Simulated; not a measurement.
# Timings for C4H4F2O3: HF and r²SCAN

C4H4F2O3 (SMILES O=CCOC(O)=C(F)F) has 13 atoms, and is taken here as neutral and with spin multiplicity 1. A run at the r²SCAN-D4/def2-SVP level (146 basis functions) needed 3.9 s, on 2 threads of an Arm Neoverse V2. Every run below took under ten seconds.

Neighbour distances include: C–F 1.33 to 1.34 Å, C–O 1.19 to 1.42 Å, C–C 1.33 to 1.51 Å, O–H 0.97 Å. Single points, computed with an electronic-structure code. Each one ran with 2 threads of an Arm Neoverse V2.

| Method | Basis | Energy (hartree) | HOMO–LUMO gap (eV) | Wall time | Notes |
| --- | --- | --- | --- | --- | --- |
| r²SCAN-D4 | def2-SVP (146 functions) | −579.38722 | 3.07 | 3.9 s | no search from other starts |
| HF | STO-3G (49 functions) | −569.46112 | – | 0.32 s |  |

No cost ratio is given, since the runs differ in settings.

The r²SCAN-D4/def2-SVP run was launched with `dft run input.yaml --threads 2 --pin off --max-ram 5220MiB --events-out events.jsonl --progress --plain --runs-dir runs`.

Times are wall-clock times, each measured once on a host shared with other jobs, which makes it rough. The program was a development build of December 2026, and later builds may differ in speed. Unless noted, its times include a search for a lower state from other starts. Results belong to these settings; their convergence is not shown here.
